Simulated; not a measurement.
# How long does PBE0 take for GeSi2H8O2?

GeSi2H8O2 has 13 atoms, and is taken here as neutral and with spin multiplicity 1. A geometry optimisation at the PBE0/def2-SVP level (136 basis functions) took 35 s, on one NVIDIA H100 GPU and 1 thread of an AMD EPYC 7R13 (Zen 3). Every run below took under a minute.

Neighbour distances at the start include: Ge–Si 2.71 to 2.81 Å, Ge–O 1.77 Å, Si–O 1.70 to 1.71 Å, Ge–H 1.58 to 1.59 Å. Geometry optimisations, computed with an electronic-structure code. Settings: def2-SVP (136 functions).
- PBE-D4: 17 s on 8 threads of an AMD EPYC 7B13 (Zen 3); energy −2809.99586 hartree, dipole 0.78 D
- PBE0: 35 s on one NVIDIA H100 GPU and 1 thread of an AMD EPYC 7R13 (Zen 3); energy −2810.10760 hartree, dipole 0.84 D

No cost ratio is given, since the runs differ in hardware and settings.

The PBE0 run was launched with `dft run in.yaml --threads 1 --pin off --events-out ev --progress --plain --max-ram 24576MiB --backend cuda --devices 0, --max-vram 18GiB`.

Each time is the wall time of a single run on a host shared with other jobs, which makes it rough. Other jobs may have used the GPU too. The times of the program are those of a development build of December 2026. Unless noted, its times include a search for a lower state from other starts. Results belong to these settings; their convergence is not shown here.
